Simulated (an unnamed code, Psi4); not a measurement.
# Timings for CI4: PBE, CCSD(T) and more

CI4 (SMILES IC(I)(I)I) has 5 atoms, and is taken here as neutral and with spin multiplicity 1. A run at the CCSD(T)/def2-TZVPP level (231 basis functions) took 16 s in the unnamed code, on one NVIDIA H100 GPU and 2 threads of an AMD EPYC 7R13 (Zen 3).

Neighbour distances: C–I 2.15 Å. Single points, run with the unnamed code. Settings: core potential.

| Method | Basis | Energy (hartree) | Correlation energy (hartree) | HOMO–LUMO gap (eV) | Wall time | Hardware | Notes |
| --- | --- | --- | --- | --- | --- | --- | --- |
| BLYP-D4 | def2-TZVPP (231 functions) | −1228.71361 | – | 1.99 | 4.3 s | 2 threads, AMD EPYC 7R13 (Zen 3) |  |
| revPBE-D4 | def2-TZVPP (231 functions) | −1229.10272 | – | 2.06 | 3.6 s | 2 threads, AMD EPYC 7R13 (Zen 3) |  |
| B97M-V | def2-TZVPP (231 functions) | −1228.86018 | – | 2.50 | 16 s | 2 threads, AMD EPYC 7R13 (Zen 3) |  |
| r²SCAN-D4 | def2-TZVPP (231 functions) | −1229.36458 | – | 2.31 | 11 s | 2 threads, AMD EPYC 7R13 (Zen 3) | also forces |
| HSE06-D4 | def2-TZVPP (231 functions) | −1228.93098 | – | 3.16 | 9.5 s | 2 threads, AMD EPYC 7R13 (Zen 3) |  |
| LC-ωPBE | def2-TZVPP (231 functions) | −1229.02437 | – | 8.74 | 6.0 s | 2 threads, AMD EPYC 7R13 (Zen 3) |  |
| PBE0-D4 | def2-TZVPP (231 functions) | −1228.93889 | – | 3.92 | 8.5 s | 2 threads, AMD EPYC 7R13 (Zen 3) |  |
| B2PLYP | def2-TZVPP (231 functions) | −1228.22135 | – | – | 17 s | 2 threads, AMD EPYC 7R13 (Zen 3) | 17 frozen orbitals |
| MP2 | def2-QZVPP (385 functions) | −1227.34610 | −2.87585 | – | 8.6 s | 1 × NVIDIA H100 + 2 threads, AMD EPYC 7R13 (Zen 3) | 17 frozen orbitals |
| RPA@PBE | def2-TZVPP (231 functions) | −1227.11591 | −2.70997 | – | 14 s | 2 threads, AMD EPYC 7R13 (Zen 3) | 17 frozen orbitals |
| CCSD(T) | def2-TZVPP (231 functions) | −1226.56334 | −2.10020 | – | 16 s | 1 × NVIDIA H100 + 2 threads, AMD EPYC 7R13 (Zen 3) | 17 frozen orbitals |

At the same numerical settings on the same kind of machine, PBE0-D4/def2-TZVPP took about 2.0 times as long as BLYP-D4/def2-TZVPP, B2PLYP/def2-TZVPP about 3.9 times and RPA@PBE/def2-TZVPP about 3.2 times. No ratio to BLYP-D4/def2-TZVPP is drawn for r²SCAN-D4/def2-TZVPP, MP2/def2-QZVPP or CCSD(T)/def2-TZVPP, since the runs differ in hardware or settings.

Neighbour distances: C–I 2.15 Å. Single points, run with Psi4 1.11. Settings: def2-SVP (118 functions); core potential.

| Method | Energy (hartree) | Correlation energy (hartree) | HOMO–LUMO gap (eV) | Hardware | Notes |
| --- | --- | --- | --- | --- | --- |
| PBE | −1228.74210 | – | 2.05 | 1 thread, Intel Xeon Platinum 8488C (Sapphire Rapids) | also forces |
| r²SCAN | −1229.27301 | – | 2.36 | 1 thread, Intel Xeon 6975P-C (Granite Rapids) | also forces |
| HF | −1224.37256 | – | 9.81 | 1 thread, Intel Xeon Platinum 8488C (Sapphire Rapids) | also forces |
| PBE0 | −1228.83958 | – | 3.96 | 1 thread, Intel Xeon 6975P-C (Granite Rapids) | also forces |
| DSD-PBEP86 | −1226.79508 | – | – | 1 thread, Intel Xeon 6975P-C (Granite Rapids) | 17 frozen orbitals; density fitting for correlation |
| MP2 | −1225.00489 | −0.63232 | – | 1 thread, Intel Xeon Platinum 8488C (Sapphire Rapids) | 17 frozen orbitals |
| MP3 | −1225.00826 | −0.63569 | – | 1 thread, Intel Xeon 6975P-C (Granite Rapids) | 17 frozen orbitals |

The geometry is the same as just above. Single points, run with the unnamed code. Hardware for each run: 1 thread of an Arm Neoverse V1.

| Method | Basis | Energy (hartree) | Correlation energy (hartree) | HOMO–LUMO gap (eV) | Wall time | Notes |
| --- | --- | --- | --- | --- | --- | --- |
| PBE | def2-SVP (118 functions) | −1228.74210 | – | 2.05 | 20 s | core potential |
| CCSDT(Q) | STO-3G (113 functions) | −27440.25948 | −0.12751 | – | 38 s | 73 frozen orbitals |

No ratio is drawn from the two times, since the runs differ in settings.

The CCSD(T)/def2-TZVPP run was launched with `dft run in.yaml --threads 2 --pin off --events-out ev --progress --plain --max-ram 32768MiB --backend cuda --devices 0, --max-vram 18GiB`.

Times are wall-clock times, each measured once on a shared host, where other jobs can slow it. Other jobs may have used the GPU too. The unnamed code was a development build of December 2026, and later builds may differ in speed. Unless noted, its times include a search for a lower state from other starts. The results hold for the settings shown, and need not be converged.
